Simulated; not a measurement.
Timings for Mn2O4: PBE, RPA@PBE and more

Mn2O4 has 6 atoms, and is taken here with a charge of −1 and with spin multiplicity 2. A run at the RPA@PBE/def2-TZVPD level (256 basis functions) finished in 14 s, on 4 threads of an Arm Neoverse V2, building on an earlier run. Every run below took under a minute.

Neighbour distances: Mn–Mn 2.69 Å, Mn–O 1.68 to 1.92 Å, O–O 1.43 Å. Single points, computed with an electronic-structure code. Settings: def2-TZVPD (256 functions); unrestricted; no search from other starts; started from an earlier run. Each run used 4 threads of an Arm Neoverse V2.

Method      Energy (hartree)  Correlation energy (hartree)  Wall time  Notes
LDA         −2596.36665       –                             3.0 s
PBE-D4      −2602.41070       –                             6.5 s      also forces
r²SCAN-D4   −2602.97190       –                             13 s
PBE0-D4     −2602.35776       –                             15 s
r²SCAN0-D4  −2602.80538       –                             20 s
ωB97M-V     −2602.87206       –                             33 s
MP2         −2600.90459       −1.74629                      15 s       14 frozen orbitals
RPA@PBE     −2601.69888       −2.91972                      14 s       14 frozen orbitals

No ratio to PBE-D4 is drawn for the higher levels, since the runs differ in settings. ⟨S²⟩ of the unrestricted determinant reaches 6.06, against 0.75 for a pure spin state.

The RPA@PBE run was launched with:
    dft run in.yaml --threads 4 --pin off --events-out ev --progress --plain --max-ram 4787MiB

Each time is the wall time of a single run on a host shared with other jobs, which makes it rough. The program was a development build of December 2026, and later builds may differ in speed. The results hold for the settings shown, and need not be converged.
